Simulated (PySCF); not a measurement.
# C7H13F: results and run times by method

C7H13F (SMILES C=C(CF)C(C)CC) has 21 atoms, and is taken here as neutral and with spin multiplicity 1. An NMR calculation at the PBE0/pcSseg-1 level (201 basis functions) took 27 s in PySCF, on 1 thread of an Arm Neoverse V2.

Neighbour distances: C–F 1.37 Å, C–C 1.34 to 1.54 Å, C–H 1.09 to 1.11 Å. TDDFT calculation with polarisability, run with PySCF 2.14.0 (with in-house routines). Settings: def2-SVPD (267 functions); density fitting; continuum solvent, cyclohexane. ωB97X-D (6 singlets) took 54 s on 1 thread of an Arm Neoverse V2. Result: lowest singlet excitation 7.07 eV, HOMO–LUMO gap 11.21 eV.

The geometry is the same as above. NMR calculation, computed with PySCF 2.14.0 (with in-house routines). Settings: pcSseg-1 (201 functions); density fitting; continuum solvent, water. PBE0 took 27 s on 1 thread of an Arm Neoverse V2. Result: mean C shielding 117.7 ppm, mean H shielding 28.81 ppm, HOMO–LUMO gap 7.64 eV.

Each time is the wall time of a single run on a host shared with other jobs, which makes it rough. Results belong to these settings; their convergence is not shown here.
